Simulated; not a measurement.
# Timings for GaAlGeHO: PBE0, CCSD(T) and more

GaAlGeHO (SMILES [O]1[Al]2[GeH-][Ga]12) has 5 atoms, and is taken here with a charge of −1 and with spin multiplicity 1. A run at the CCSD(T)/def2-SVPD level (131 basis functions) finished in 61 s, on 2 threads of an Arm Neoverse N1. Every run below took under five minutes.

Neighbour distances include: Ga–Ge 2.67 Å, Al–Ge 2.51 Å, Ga–Al 2.66 Å, Ga–O 1.90 Å. Single points, run with an electronic-structure code. Hardware for each run: 2 threads of an Arm Neoverse N1.
- PBE0 (def2-TZVPD, 200 functions; also forces): 17 s; energy −4319.55667 hartree, HOMO–LUMO gap 2.14 eV
- MP2 (def2-TZVPPD, 213 functions; 24 frozen orbitals): 14 s; energy −4316.87705 hartree, correlation energy −0.79689 hartree
- CCSD(T) (def2-SVPD, 131 functions; 24 frozen orbitals): 61 s; energy −4316.13858 hartree, correlation energy −0.74426 hartree

No ratio to PBE0/def2-TZVPD is drawn for MP2/def2-TZVPPD or CCSD(T)/def2-SVPD, since the runs differ in settings.

The CCSD(T)/def2-SVPD run was launched with `dft run input.yaml --threads 2 --pin off --max-ram 4350MiB --events-out events.jsonl --progress --plain --runs-dir runs`.

Times are wall-clock times, each measured once on a shared host, where other jobs can slow it. The times of the program are those of a development build of December 2026. Unless noted, its times include a search for a lower state from other starts. Results belong to these settings; their convergence is not shown here.
